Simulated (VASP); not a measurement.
# What PBEsol and r²SCAN cost for Li5

The system is a slab of composition Li5. A run at the r²SCAN level (5 atoms, 8×8×1 k mesh) needed 9.2 min in VASP, with 1 MPI rank on an Intel Xeon 6975P-C (Granite Rapids). Every run below took under ten minutes.

Cell: 5 atoms, edges of 3.053, 3.053 and 24.972 Å, angles of 90°, 90° and 120°. Single point with forces and stress, run with VASP 6.6.1. Settings: plane waves to 520 eV with PAW (Li_sv); a 12×12×1 k mesh; no spin polarisation. PBEsol took 48 s with 1 MPI rank on an Intel Xeon Platinum 8488C (Sapphire Rapids). Result: no gap.

Another structure of this composition: 5 atoms, edges of 3.477, 3.477 and 23.954 Å, angles of 90°. Single point with forces, stress and fields on a grid, run with VASP 6.6.1. Settings: plane waves to 520 eV with PAW (Li_sv); an 8×8×1 k mesh; no spin polarisation. r²SCAN took 9.2 min with 1 MPI rank on an Intel Xeon 6975P-C (Granite Rapids). Result: no gap, largest force 0.132 eV/Å.

The time of r²SCAN includes a first step with PBE, which took 50 s.

Each step of the r²SCAN run was launched with `mpirun -np 1 vasp_std > vasp.out`.

Times are wall-clock times, each measured once on a shared host, where other jobs can slow it. The results hold for the settings shown, and need not be converged.
